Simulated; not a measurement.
Timings for TiNi2Zn: PBE and r²SCAN

The system is a crystal of composition TiNi2Zn. A relaxation of cell and atoms at the r²SCAN level (4 atoms, 14×14×14 k mesh) needed 2.4 min, on 1 thread of an Arm Neoverse V1. Every run below took under five minutes.

Starting cell: 4 atoms, space group Fm-3m, edges of 4.154 Å, angles of 60°, 12.68 Å³ per atom. Relaxation of cell and atoms, computed with an electronic-structure code. Settings: plane waves to 500 eV with PAW; a 14×14×14 k mesh; no spin polarisation. r²SCAN took 2.4 min on 1 thread of an Arm Neoverse V1. Result: relaxed volume 12.27 Å³/atom, no gap.

Starting cell: 4 atoms, space group Fm-3m, edges of 4.111 Å, angles of 60°, 12.28 Å³ per atom. Relaxation of cell and atoms, run with an electronic-structure code. Settings: plane waves to 420 eV with PAW; a 6×6×6 k mesh; no spin polarisation. PBE took 7.2 s on 1 thread of an Arm Neoverse V2. Result: relaxed volume 12.68 Å³/atom, no gap.

The r²SCAN run was launched with:
    dft run input.yaml --threads 1 --pin off --max-ram 2560MiB --backend cpu --events-out ev --progress --plain --runs-dir out

Times are wall-clock times, each measured once on a host shared with other jobs, which makes it rough. The program was a development build of December 2026, and later builds may differ in speed. Results belong to these settings; their convergence is not shown here.
